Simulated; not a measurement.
# KNbF4: results and run times by method

The system is a crystal of composition KNbF4. A run at the r²SCAN level (6 atoms, 10×10×10 k mesh) took 2.3 min, on 1 thread of an Intel Xeon 6975P-C (Granite Rapids). Every run below took under five minutes.

Cell: 6 atoms, space group I-4m2, edges of 7.644 Å, angles of 148°, 148° and 45.9°, 20.81 Å³ per atom. Single points with forces, stress and populations, computed with an electronic-structure code. Settings: a 10×10×10 k mesh; spin-polarised. Each one ran with 1 thread of an Intel Xeon 6975P-C (Granite Rapids).
- PBE (plane waves to 420 eV with PAW; also bands on a path, DOS, Bader charges and fields on a grid): 3.5 min; no gap, pressure 0.0 GPa, largest force 0.000 eV/Å, net moment 2.00 μB
- r²SCAN (plane waves to 500 eV with PAW): 2.3 min; no gap, pressure −1.4 GPa, largest force 0.187 eV/Å, net moment 2.00 μB

No cost ratio is given, since the runs differ in settings.

The r²SCAN run was launched with `dft run input.yaml --threads 1 --pin off --max-ram 2560MiB --backend cpu --events-out ev --progress --plain --runs-dir out`.

Each time is the wall time of a single run on a host shared with other jobs, which makes it rough. The times of the program are those of a development build of December 2026. With spin, its times can include a search for a lower state. Some runs may not have reached the lowest state. Results belong to these settings; their convergence is not shown here.
